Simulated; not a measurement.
# Timings for ZnAl46N48: PBEsol and HSE06

The system is a supercell of composition ZnAl46N48. A run at the HSE06 level (95 atoms, 1×1×1 shifted k mesh) needed 1.7 min, on one NVIDIA H100 GPU and 2 threads of an AMD EPYC 7R13 (Zen 3). Every run below took under five minutes.

Cell: 95 atoms, edges of 9.341, 10.787 and 9.967 Å, angles of 90°, 10.57 Å³ per atom. Single point with forces, populations and analysis of states, computed with an electronic-structure code. Settings: plane waves to 420 eV with PAW; a 1×1×1 shifted k mesh; no spin polarisation; symmetry off. HSE06 took 1.7 min on one NVIDIA H100 GPU and 2 threads of an AMD EPYC 7R13 (Zen 3). Result: gap 0.57 eV, largest force 0.395 eV/Å.

At one k point in this cell, the results of HSE06 may be off.

Starting cell: 95 atoms, edges of 9.341, 10.787 and 9.967 Å, angles of 90°, 10.57 Å³ per atom. Its atoms' positions may differ from those above. Relaxation of the atoms, computed with an electronic-structure code. Further output: populations and fields on a grid. Settings: plane waves to 420 eV with PAW; a 1×1×1 shifted k mesh; no spin polarisation; symmetry off. PBEsol took 46 s on one NVIDIA H100 GPU and 2 threads of an AMD EPYC 7R13 (Zen 3). Result: gap 0.18 eV.

The HSE06 run was launched with `dft run in.yaml --threads 2 --pin off --max-ram 30400MiB --runs-dir r --events-out ev --progress --plain --backend cuda --devices 0, --max-vram 18GiB`.

Each time is the wall time of a single run on a host shared with other jobs, which makes it rough. Other jobs may have used the GPU too. The program was a development build of December 2026, and later builds may differ in speed. Gaps lie between the cell's highest filled and lowest empty level on the k mesh. Results belong to these settings; their convergence is not shown here.
